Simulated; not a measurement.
# Timings for SnSiPH7F: r²SCAN, CCSD(T) and more

SnSiPH7F (SMILES F[SiH2][SnH2][PH3+]) has 11 atoms, and is taken here with a charge of +1 and with spin multiplicity 1. A run at the CCSD(T)/def2-SVP level (111 basis functions) needed 9.9 s, on 2 threads of an Intel Xeon Platinum 8375C (Ice Lake).

Neighbour distances include: Sn–P 2.66 Å, Sn–Si 2.61 Å, Si–F 1.64 Å, Sn–H 1.71 Å. Single points, run with an electronic-structure code. Settings: core potential. Hardware for each run: 2 threads of an Intel Xeon Platinum 8375C (Ice Lake).

| Method | Basis | Energy (hartree) | Correlation energy (hartree) | Wall time | Notes |
| --- | --- | --- | --- | --- | --- |
| MP2 | def2-TZVPP (263 functions) | −947.27976 | −0.85264 | 6.3 s | 15 frozen orbitals |
| CCSD(T) | def2-SVP (111 functions) | −946.65133 | −0.59073 | 9.9 s | 15 frozen orbitals |

No cost ratio is given, since the runs differ in settings.

Another geometry was used too. Neighbour distances include: Sn–P 2.61 Å, Sn–Si 2.69 Å, Si–F 1.59 Å, Sn–H 1.71 Å. Single point, run with an electronic-structure code. Settings: def2-SVP (111 functions); no search from other starts; core potential. r²SCAN-D4 took 2.0 s on 2 threads of an Intel Xeon Platinum 8375C (Ice Lake). Result: energy −948.66616 hartree, HOMO–LUMO gap 5.32 eV.

The CCSD(T)/def2-SVP run was launched with `dft run input.yaml --threads 2 --pin off --max-ram 4350MiB --events-out events.jsonl --progress --plain --runs-dir runs`.

Each time is the wall time of a single run on a shared host, where other jobs can slow it. The times of the program are those of a development build of December 2026. Unless noted, its times include a search for a lower state from other starts. The results hold for the settings shown, and need not be converged.
